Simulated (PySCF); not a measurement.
# What CAM-B3LYP and PBE0 cost for CH4PS2

CH4PS2 (SMILES S=C=S.[PH4+]) has 8 atoms, and is taken here with a charge of +1 and with spin multiplicity 1. An NMR calculation at the PBE0/pcSseg-2 level (221 basis functions) finished in 30 s in PySCF, on 1 thread of an Arm Neoverse V1.

Neighbour distances: C–S 1.55 to 1.57 Å, P–H 1.41 Å. No bond of normal length joins CS2 and PH4, which come within 2.58 Å. TDDFT calculation with polarisability, run with PySCF 2.14.0 (with in-house routines). Settings: def2-SVPD (130 functions); density fitting. CAM-B3LYP (6 singlets and 2 triplets) took 13 s on 1 thread of an Arm Neoverse V1. Result: lowest singlet excitation 3.72 eV, HOMO–LUMO gap 7.82 eV.

The geometry is the same as above. NMR calculation with field gradients, computed with PySCF 2.14.0 (with in-house routines). Settings: pcSseg-2 (221 functions); density fitting. PBE0 took 30 s on 1 thread of an Arm Neoverse V1. Result: mean C shielding −33.1 ppm, mean H shielding 24.84 ppm, HOMO–LUMO gap 5.61 eV.

Times are wall-clock times, each measured once on a host shared with other jobs, which makes it rough. Results belong to these settings; their convergence is not shown here.
